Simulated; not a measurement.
# NH3Br at 14 levels of theory: results, times and hardware

NH3Br has 5 atoms, and is taken here as neutral and with spin multiplicity 2. A run at the full CI/STO-3G level (26 basis functions) took 0.63 s, on 1 thread of an Arm Neoverse V1. Every run below took under five minutes.

Neighbour distances: Br–H 1.63 Å, N–H 1.01 Å. No bond of normal length joins NH2 and HBr, which come within 1.61 Å. The geometry need not be a minimum. Single points, computed with an electronic-structure code. Each run used 1 thread of an Arm Neoverse V1.

| Method | Basis | Energy (hartree) | Correlation energy (hartree) | Wall time | Notes |
| --- | --- | --- | --- | --- | --- |
| PBE | cc-pVDZ (56 functions) | −2630.15391 | – | 6.0 s | unrestricted |
| r²SCAN | cc-pVDZ (56 functions) | −2630.56744 | – | 13 s | unrestricted |
| HF | cc-pVDZ (56 functions) | −2628.52496 | – | 1.0 s | unrestricted |
| B3LYP | cc-pVDZ (56 functions) | −2630.64267 | – | 2.5 s | unrestricted |
| PBE0 | cc-pVDZ (56 functions) | −2630.24698 | – | 2.6 s | unrestricted |
| ωB97M-V | cc-pVDZ (56 functions) | −2630.42737 | – | 11 s | unrestricted |
| B2PLYP | cc-pVDZ (56 functions) | −2630.11429 | – | 3.3 s | 15 frozen orbitals; unrestricted |
| RPA@PBE | cc-pVDZ (56 functions) | −2628.98181 | −0.48752 | 7.5 s | 15 frozen orbitals; unrestricted |
| SC-NEVPT2(3,3) | cc-pVDZ (56 functions) | −2628.80536 | – | 4.5 s | frozen core; restricted open-shell |
| CCSD(T) | cc-pVDZ (56 functions) | −2628.84238 | −0.31742 | 7.0 s | 15 frozen orbitals; unrestricted |
| CCSDT | 6-31G (44 functions) | −2628.31967 | −0.16553 | 1.8 min | 15 frozen orbitals; unrestricted; also forces |
| CCSDT(Q) | cc-pVDZ (56 functions) | −2628.84371 | −0.31875 | 74 s | 15 frozen orbitals; unrestricted |
| full CI | STO-3G (26 functions) | −2600.12206 | – | 0.63 s | 15 frozen orbitals; restricted open-shell |

No ratio to PBE/cc-pVDZ is drawn for the higher levels, because of different settings or searches for a lower state. CCSDT(Q)/cc-pVDZ lies 1.33 millihartree below CCSD(T)/cc-pVDZ.

Another geometry was used too. Neighbour distances: Br–H 1.73 Å, N–H 1.03 Å. No bond of normal length joins HBr and NH2, which come within 1.45 Å. The geometry need not be a minimum. Single points, computed with an electronic-structure code. Settings: unrestricted. Hardware for each run: 1 thread of an Arm Neoverse V1.

| Method | Basis | Energy (hartree) | Correlation energy (hartree) | Wall time | Notes |
| --- | --- | --- | --- | --- | --- |
| PBE | cc-pVDZ (56 functions) | −2630.15921 | – | 6.5 s |  |
| MP2 | def2-mTZVP (64 functions) | −2628.84161 | −0.29003 | 4.0 s | 15 frozen orbitals |

No cost ratio is given, since the runs differ in settings.

The full CI/STO-3G run was launched with `dft run in.yaml --threads 1 --pin off --events-out ev --progress --plain --max-ram 2393MiB`.

Each time is the wall time of a single run on a shared host, where other jobs can slow it. The program was a development build of December 2026, and later builds may differ in speed. Unless noted, its times include a search for a lower state from other starts. The results hold for the settings shown, and need not be converged.
